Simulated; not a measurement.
# CH2Ge3: results and run times by method

CH2Ge3 has 6 atoms, and is taken here as neutral and with spin multiplicity 1. A run at the r²SCAN-D4/def2-SVP level (120 basis functions) needed 2.3 s, on 2 threads of an Arm Neoverse V2.

Neighbour distances: Ge–Ge 2.50 Å, Ge–C 1.91 to 2.27 Å, C–H 1.09 Å. No bond of normal length joins CHGe3 and H, which come within 1.89 Å. Single points, computed with an electronic-structure code. Each one ran with 2 threads of an Arm Neoverse V2.

| Method | Basis | Energy (hartree) | Wall time | Notes |
| --- | --- | --- | --- | --- |
| r²SCAN-D4 | def2-SVP (120 functions) | −6269.42014 | 2.3 s | no search from other starts |
| HF | STO-3G (61 functions) | −6193.67810 | 0.40 s |  |

No ratio is drawn from the two times, since the runs differ in settings.

The r²SCAN-D4/def2-SVP run was launched with `dft run input.yaml --threads 2 --pin off --max-ram 4350MiB --events-out events.jsonl --progress --plain --runs-dir runs`.

Times are wall-clock times, each measured once on a host shared with other jobs, which makes it rough. The times of the program are those of a development build of December 2026. Unless noted, its times include a search for a lower state from other starts. The results hold for the settings shown, and need not be converged.
